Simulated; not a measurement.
# BiTe: results and run times by method

The system is a crystal of composition BiTe. A run at the r²SCAN level (2 atoms, 10×10×8 k mesh) finished in 17 s, on 2 threads of an Arm Neoverse V1. Every run below took under a minute.

Cell: 2 atoms, space group P-6m2, edges of 4.150, 4.150 and 4.441 Å, angles of 90°, 90° and 120°, 33.11 Å³ per atom. Single points with forces, stress and populations, run with an electronic-structure code. Settings: a 10×10×8 k mesh; no spin polarisation. Each one ran with 2 threads of an Arm Neoverse V1.

| Method | Basis | Gap (eV) | Pressure (GPa) | Wall time | Notes |
| --- | --- | --- | --- | --- | --- |
| LDA | PAW, 420 eV | none | −3.6 | 6.1 s |  |
| PBEsol | PAW, 420 eV | none | −2.5 | 6.6 s |  |
| r²SCAN | PAW, 500 eV | none | −0.6 | 17 s | also fields on a grid |

No ratio to LDA is drawn for r²SCAN, since the runs differ in settings.

The r²SCAN run was launched with `dft run input.yaml --threads 2 --pin off --max-ram 2662MiB --backend cpu --events-out ev --progress --plain --runs-dir out`.

Times are wall-clock times, each measured once on a shared host, where other jobs can slow it. The program was a development build of December 2026, and later builds may differ in speed. The results hold for the settings shown, and need not be converged.
